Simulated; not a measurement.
# C5H7FSSi at 3 levels of theory: results, times and hardware

C5H7FSSi (SMILES F[SiH2]Cc1ccsc1) has 15 atoms, and is taken here as neutral and with spin multiplicity 1. A run at the CCSD(T)/def2-SVP level (155 basis functions) finished in 42 s, on 4 threads of an Arm Neoverse V1. Every run below took under a minute.

Neighbour distances include: Si–F 1.65 Å, C–S 1.73 Å, Si–C 1.89 Å, C–C 1.38 to 1.51 Å. Single points, computed with an electronic-structure code. Each one ran with 4 threads of an Arm Neoverse V1.
- MP2 (def2-TZVPP, 368 functions; 16 frozen orbitals): 14 s; energy −980.86275 hartree, correlation energy −1.35665 hartree
- CCSD(T) (def2-SVP, 155 functions; 16 frozen orbitals): 42 s; energy −980.10093 hartree, correlation energy −1.18222 hartree

No ratio is drawn from the two times, since the runs differ in settings.

Another geometry was used too. Neighbour distances include: Si–F 1.61 Å, C–S 1.72 Å, Si–C 1.90 Å, C–C 1.35 to 1.49 Å. Single point, run with an electronic-structure code. Settings: def2-SVP (155 functions); no search from other starts. r²SCAN-D4 took 2.4 s on 4 threads of an Arm Neoverse V1. Result: energy −981.67620 hartree.

The CCSD(T)/def2-SVP run was launched with `dft run input.yaml --threads 4 --pin off --max-ram 7830MiB --events-out events.jsonl --progress --plain --runs-dir runs`.

Each time is the wall time of a single run on a host shared with other jobs, which makes it rough. The program was a development build of December 2026, and later builds may differ in speed. Unless noted, its times include a search for a lower state from other starts. The results hold for the settings shown, and need not be converged.
